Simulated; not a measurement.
What HF and r²SCAN cost for C2HMgN

C2HMgN (SMILES N=[C]1[C][Mg]1) has 5 atoms, and is taken here as neutral and with spin multiplicity 1. A run at the r²SCAN-D4/def2-SVP level (65 basis functions) finished in 1.6 s, on 1 thread of an Arm Neoverse V2. Every run below took under ten seconds.

Neighbour distances: Mg–C 1.98 to 2.53 Å, C–N 1.25 Å, C–C 1.29 Å, N–H 1.01 Å. Single points, run with an electronic-structure code. Hardware for each run: 1 thread of an Arm Neoverse V2.

Method     Basis                    Energy (hartree)  Wall time  Notes
r²SCAN-D4  def2-SVP (65 functions)  −331.22455        1.6 s      no search from other starts
HF         STO-3G (25 functions)    −325.99666        0.10 s

No cost ratio is given, since the runs differ in settings.

The r²SCAN-D4/def2-SVP run was launched with:
    dft run input.yaml --threads 1 --pin off --max-ram 2610MiB --events-out events.jsonl --progress --plain --runs-dir runs

Each time is the wall time of a single run on a host shared with other jobs, which makes it rough. The program was a development build of December 2026, and later builds may differ in speed. Unless noted, its times include a search for a lower state from other starts. Results belong to these settings; their convergence is not shown here.
